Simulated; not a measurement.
# Timings for AlBSiF2: r²SCAN, MP2 and more

AlBSiF2 (SMILES F[B]1[Si][Al]1[F]) has 5 atoms, and is taken here as neutral and with spin multiplicity 3, which need not be its ground state. A run at the MP2/def2-TZVPP level (177 basis functions) needed 29 s, on 1 thread of an AMD EPYC (Zen 3). Every run below took under a minute.

Neighbour distances include: Al–Si 2.42 Å, Al–F 1.68 Å, B–Si 2.05 Å, Al–B 2.17 Å. Single points, run with an electronic-structure code. Settings: unrestricted. Each one ran with 1 thread of an AMD EPYC (Zen 3).

| Method | Basis | Energy (hartree) | Correlation energy (hartree) | Wall time | Notes |
| --- | --- | --- | --- | --- | --- |
| MP2 | def2-TZVPP (177 functions) | −755.29647 | −0.73924 | 29 s | 13 frozen orbitals |
| CCSD(T) | def2-SVP (78 functions) | −754.69814 | −0.61354 | 32 s | 13 frozen orbitals |

No ratio is drawn from the two times, since the runs differ in settings.

Another geometry was used too. Neighbour distances include: Al–Si 2.28 Å, Al–F 1.67 Å, B–Si 1.89 Å, Al–B 2.33 Å. Single point, run with an electronic-structure code. Settings: def2-TZVPD (203 functions); unrestricted. PBE0 took 40 s on 1 thread of an AMD EPYC (Zen 3). Result: energy −756.12570 hartree.

Another geometry was used too. Neighbour distances include: Al–Si 2.40 Å, Al–F 1.68 Å, B–Si 2.03 Å, Al–B 2.10 Å. Single point, run with an electronic-structure code. Settings: def2-SVP (78 functions); unrestricted; no search from other starts. r²SCAN-D4 took 11 s on 1 thread of an AMD EPYC (Zen 3). Result: energy −755.98349 hartree.

The MP2/def2-TZVPP run was launched with `dft run input.yaml --threads 1 --pin off --max-ram 2610MiB --events-out events.jsonl --progress --plain --runs-dir runs`.

Times are wall-clock times, each measured once on a host shared with other jobs, which makes it rough. The program was a development build of December 2026, and later builds may differ in speed. Unless noted, its times include a search for a lower state from other starts. The results hold for the settings shown, and need not be converged.
